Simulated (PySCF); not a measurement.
[The picture that belongs here is missing.]

Figure 1: Benzene (C₆H₆). Intrinsic bond orbitals (IBO) (occupied and valence-virtual); each surface holds about 80 % of the orbital's density.

PySCF calculation, PBE0/def2-SVP, gas phase; geometry: GFN2-xTB.

Geometry (Å), atoms numbered from 1:

```
C1       1.3374    0.3584    0.0000
C2       0.3583    1.3374    0.0000
C3      -0.9791    0.9790    0.0000
C4      -1.3374   -0.3584    0.0000
C5      -0.3583   -1.3374    0.0000
C6       0.9791   -0.9790    0.0000
H7       2.3811    0.6381    0.0000
H8       0.6379    2.3811    0.0000
H9      -1.7431    1.7430    0.0000
H10     -2.3811   -0.6381    0.0000
H11     -0.6380   -2.3811    0.0000
H12      1.7432   -1.7430    0.0000
```

> Identify each orbital.

By panel:
- A: delocalised π orbital over C1, C6 and C2 (C1 50 %, C6 22 %, C2 22 %; −8.4 eV)
- B: σ bond C6–C1 (C6 50 %, C1 50 %; −16.7 eV)
- C: σ* orbital C2–C1 (C2 50 %, C1 50 %; 15.9 eV)
- D: σ* orbital H11–C5 (H11 57 %, C5 42 %; 10.8 eV)

> Which has the smallest and which the largest spatial spread?

Smallest: B (0.76 Å); largest: A (1.42 Å).
